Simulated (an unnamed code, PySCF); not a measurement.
# The cost of calculations on C3H10N2Si

C3H10N2Si (SMILES C=N[SiH2]N(C)C) has 16 atoms, and is taken here as neutral and with spin multiplicity 1.

Neighbour distances: Si–N 1.72 to 1.73 Å, C–N 1.25 to 1.44 Å, Si–H 1.46 to 1.47 Å, C–H 1.09 to 1.10 Å. Single points, run with the unnamed code. Hardware for each run: 4 threads of an Arm Neoverse V2.

| Method | Basis | Energy (hartree) | Wall time | Notes |
| --- | --- | --- | --- | --- |
| r²SCAN-D4 | def2-SVP (138 functions) | −518.89740 | 1.4 s | no search from other starts |
| HF | STO-3G (44 functions) | −511.10720 | 0.14 s |  |

No ratio is drawn from the two times, since the runs differ in settings.

Another geometry was used too. Neighbour distances: Si–N 1.72 to 1.73 Å, C–N 1.24 to 1.44 Å, Si–H 1.47 Å, C–H 1.09 to 1.10 Å. NMR calculation, run with PySCF 2.14.0 (with in-house routines). Settings: aug-cc-pVDZ (232 functions); density fitting; X3LYP. Result: mean C shielding 115.2 ppm, mean H shielding 27.33 ppm, HOMO–LUMO gap 5.06 eV.

The r²SCAN-D4/def2-SVP run was launched with `dft run input.yaml --threads 4 --pin off --max-ram 7830MiB --events-out events.jsonl --progress --plain --runs-dir runs`.

Each time is the wall time of a single run on a shared host, where other jobs can slow it. The times of the unnamed code are those of a development build of December 2026. Unless noted, its times include a search for a lower state from other starts. The results hold for the settings shown, and need not be converged.
